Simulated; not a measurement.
# How long does CCSD(T) take for CH3AlF2?

CH3AlF2 has 7 atoms, and is taken here as neutral and with spin multiplicity 1. A run at the CCSD(T)/def2-TZVPP level (177 basis functions) finished in 39 s, on 2 threads of an AMD EPYC 7B13 (Zen 3). Every run below took under a minute.

Neighbour distances include: Al–F 1.96 Å, Al–C 1.97 Å, C–F 1.33 to 1.55 Å, Al–H 1.58 Å. Single points, run with an electronic-structure code. Each run used 2 threads of an AMD EPYC 7B13 (Zen 3).

| Method | Basis | Energy (hartree) | Correlation energy (hartree) | HOMO–LUMO gap (eV) | Dipole (D) | Wall time | Notes |
| --- | --- | --- | --- | --- | --- | --- | --- |
| LDA | def2-TZVPP (177 functions) | −479.40289 | – | 4.97 | – | 0.95 s |  |
| revPBE-D4 | def2-TZVPP (177 functions) | −481.97948 | – | 5.14 | – | 1.8 s |  |
| B97M-V | def2-TZVPP (177 functions) | −481.97510 | – | 5.69 | – | 5.5 s |  |
| r²SCAN-D4 | def2-TZVPP (177 functions) | −481.96850 | – | 5.80 | 1.29 | 3.2 s | also forces |
| CAM-B3LYP-D4 | def2-TZVPP (177 functions) | −482.04533 | – | 9.79 | – | 2.1 s |  |
| HSE06-D4 | def2-TZVPP (177 functions) | −481.73015 | – | 6.63 | – | 2.2 s |  |
| PBE0-D4 | def2-TZVPP (177 functions) | −481.74681 | – | 7.40 | – | 1.9 s |  |
| B2PLYP | def2-TZVPP (177 functions) | −481.84210 | – | – | – | 3.5 s | 8 frozen orbitals |
| MP2 | def2-QZVPP (331 functions) | −481.31333 | −0.81298 | – | – | 10 s | 8 frozen orbitals |
| RPA@PBE | def2-TZVPP (177 functions) | −481.62041 | −1.19676 | – | – | 2.8 s | 8 frozen orbitals |
| CCSD(T) | def2-TZVPP (177 functions) | −481.27799 | −0.79606 | – | – | 39 s | 8 frozen orbitals |

At the same numerical settings on the same kind of machine, B2PLYP/def2-TZVPP took about 1.9 times as long as revPBE-D4/def2-TZVPP, RPA@PBE/def2-TZVPP about 1.6 times and CCSD(T)/def2-TZVPP about 21 times. No ratio to revPBE-D4/def2-TZVPP is drawn for r²SCAN-D4/def2-TZVPP or MP2/def2-QZVPP, since the runs differ in settings.

The CCSD(T)/def2-TZVPP run was launched with `dft run in.yaml --threads 2 --pin off --events-out ev --progress --plain --max-ram 4352MiB`.

Times are wall-clock times, each measured once on a host shared with other jobs, which makes it rough. The times of the program are those of a development build of December 2026. Unless noted, its times include a search for a lower state from other starts. Results belong to these settings; their convergence is not shown here.
